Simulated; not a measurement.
# The cost of calculations on C12H34P4Ru

C12H34P4Ru has 51 atoms, and is taken here as neutral and with spin multiplicity 1. A run at the MP2/def2-TZVP level (764 basis functions) needed 7.5 s, on one NVIDIA H100 GPU and 4 threads of an AMD EPYC 7R13 (Zen 3), building on an earlier run.

Neighbour distances include: Ru–P 2.28 to 2.31 Å, C–P 1.85 to 1.89 Å, C–C 1.53 Å, Ru–H 1.65 Å. Single points, run with an electronic-structure code. Each run used one NVIDIA H100 GPU and 4 threads of an AMD EPYC 7R13 (Zen 3).

| Method | Basis | Energy (hartree) | Correlation energy (hartree) | HOMO–LUMO gap (eV) | Dipole (D) | Wall time | Notes |
| --- | --- | --- | --- | --- | --- | --- | --- |
| PBE-D4 | def2-TZVP (764 functions) | −1937.26601 | – | 3.90 | 2.06 | 7.5 s | no search from other starts; density fitting; core potential; started from an earlier run; also forces |
| r²SCAN-D4 | def2-TZVP (764 functions) | −1938.15675 | – | 4.53 | – | 9.5 s | no search from other starts; density fitting; core potential; started from an earlier run |
| HF | STO-3G (157 functions) | −6214.09819 | – | 12.65 | – | 5.5 s | no search from other starts |
| HSE06-D4 | def2-TZVP (764 functions) | −1937.35884 | – | 5.01 | – | 7.0 s | no search from other starts; density fitting; core potential; started from an earlier run |
| PBE0-D4 | def2-TZVP (764 functions) | −1937.42243 | – | 5.76 | – | 7.5 s | no search from other starts; density fitting; core potential; started from an earlier run |
| PBE-QIDH | def2-SVP (441 functions) | −1935.63599 | – | – | – | 6.5 s | 32 frozen orbitals; density fitting; core potential |
| MP2 | def2-TZVP (764 functions) | −1934.92052 | −3.37447 | – | – | 7.5 s | 32 frozen orbitals; no search from other starts; core potential; started from an earlier run |

No ratio to PBE-D4/def2-TZVP is drawn for the higher levels, since the runs differ in settings.

The MP2/def2-TZVP run was launched with `dft run in.yaml --threads 4 --pin off --events-out ev --progress --plain --max-ram 66560MiB --backend cuda --devices 0, --max-vram 37GiB`.

Each time is the wall time of a single run on a host shared with other jobs, which makes it rough. Other jobs may have used the GPU too. The program was a development build of December 2026, and later builds may differ in speed. Unless noted, its times include a search for a lower state from other starts. Results belong to these settings; their convergence is not shown here.
